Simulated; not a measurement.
# CH2BClO: results and run times by method

CH2BClO (SMILES OC=BCl) has 6 atoms, and is taken here as neutral and with spin multiplicity 1. A geometry optimisation at the B3LYP/def2-SVP level (70 basis functions) took 38 s, on 1 thread of an Arm Neoverse V1. Every run below took under a minute.

Neighbour distances at the start include: B–Cl 1.65 Å, C–O 1.40 Å, B–C 1.39 Å, O–H 0.96 Å. Geometry optimisation, run with an electronic-structure code. Settings: def2-SVP (70 functions). B3LYP took 38 s on 1 thread of an Arm Neoverse V1. Result: energy −599.29862 hartree, dipole 1.39 D.

Neighbour distances at the start include: B–Cl 1.70 Å, C–O 1.38 Å, B–C 1.41 Å, O–H 0.97 Å. Geometry optimisation, computed with an electronic-structure code. Settings: def2-SVP (70 functions). ωB97X-V took 24 s on 1 thread of an AMD EPYC 9R45 (Zen 5). Result: energy −599.16660 hartree, dipole 1.59 D.

The B3LYP run was launched with `dft run input.yaml --threads 1 --pin off --max-ram 2048MiB --backend cpu --events-out ev --progress --plain --runs-dir out`.

Times are wall-clock times, each measured once on a shared host, where other jobs can slow it. The times of the program are those of a development build of December 2026. Unless noted, its times include a search for a lower state from other starts. The results hold for the settings shown, and need not be converged.
